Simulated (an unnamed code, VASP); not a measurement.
# How long does HSE06 take for ZnSnN2?

The system is a crystal of composition ZnSnN2. A run at the HSE06 level (8 atoms, 6×6×6 k mesh) finished in 3.3 min in the unnamed code, on one NVIDIA H100 GPU and 2 threads of an AMD EPYC 7R13 (Zen 3).

Cell: 8 atoms, space group R3m, edges of 11.118 Å, angles of 17.7°, 13.88 Å³ per atom. Single points with forces, stress and bands on a path, run with the unnamed code. Settings: no spin polarisation.

| Method | Basis | k mesh | Gap (eV) | Pressure (GPa) | Largest force (eV/Å) | Wall time | Hardware |
| --- | --- | --- | --- | --- | --- | --- | --- |
| PBE | PAW, 420 eV | 8×8×8 | none | 4.5 | 0.273 | 20 s | 2 threads, AMD EPYC 7R13 (Zen 3) |
| r²SCAN | PAW, 500 eV | 8×8×8 | none | 0.0 | 0.003 | 33 s | 2 threads, AMD EPYC 7R13 (Zen 3) |
| HSE06 | PAW, 420 eV | 6×6×6 | none | −0.2 | 0.393 | 3.3 min | 1 × NVIDIA H100 + 2 threads, AMD EPYC 7R13 (Zen 3) |

No ratio to PBE is drawn for r²SCAN or HSE06, since the runs differ in hardware or settings.

Starting cell: 4 atoms, space group R3m, edges of 5.878 Å, angles of 33.8°, 14.04 Å³ per atom. Relaxations of cell and atoms, run with VASP 6.6.1. Settings: an 8×8×8 k mesh; no spin polarisation.

| Method | Basis | Relaxed volume (Å³/atom) | Gap (eV) |
| --- | --- | --- | --- |
| PBEsol | PAW (N, Sn_d, Zn), 600 eV | 13.52 | none |
| r²SCAN | PAW (N, Sn_d, Zn), 660 eV | 13.64 | none |

Each step of the r²SCAN (VASP) run was launched with `mpirun -np 1 vasp_std > vasp.out`.

Each time is the wall time of a single run on a host shared with other jobs, which makes it rough. Other jobs may have used the GPU too. The unnamed code was a development build of December 2026, and later builds may differ in speed. The results hold for the settings shown, and need not be converged.
